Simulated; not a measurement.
How long does PBE0 take for ZrHOF3?

ZrHOF3 has 6 atoms, and is taken here with a charge of −1 and with spin multiplicity 2. A run at the PBE0-D4/def2-TZVPD level (209 basis functions) finished in 8.5 s, on 2 threads of an AMD EPYC 7R13 (Zen 3), building on an earlier run. Every run below took under a minute.

Neighbour distances: Zr–F 1.90 Å, Zr–O 1.90 Å, O–H 0.96 Å. Single points, run with an electronic-structure code. Settings: def2-TZVPD (209 functions); unrestricted; no search from other starts; core potential; started from an earlier run. Hardware for each run: 2 threads of an AMD EPYC 7R13 (Zen 3).

Method     Energy (hartree)  Wall time
PBE-D4     −422.56826        6.5 s
r²SCAN-D4  −422.77195        11 s
PBE0-D4    −422.52326        8.5 s

No ratio to PBE-D4 is drawn for r²SCAN-D4 or PBE0-D4, because of a start from an earlier run. The highest filled level lies above zero in at least one run, where the extra charge is then held only by the finite basis.

The PBE0-D4 run was launched with:
    dft run in.yaml --threads 2 --pin off --events-out ev --progress --plain --max-ram 32768MiB --backend cpu

Times are wall-clock times, each measured once on a shared host, where other jobs can slow it. The program was a development build of December 2026, and later builds may differ in speed. The results hold for the settings shown, and need not be converged.
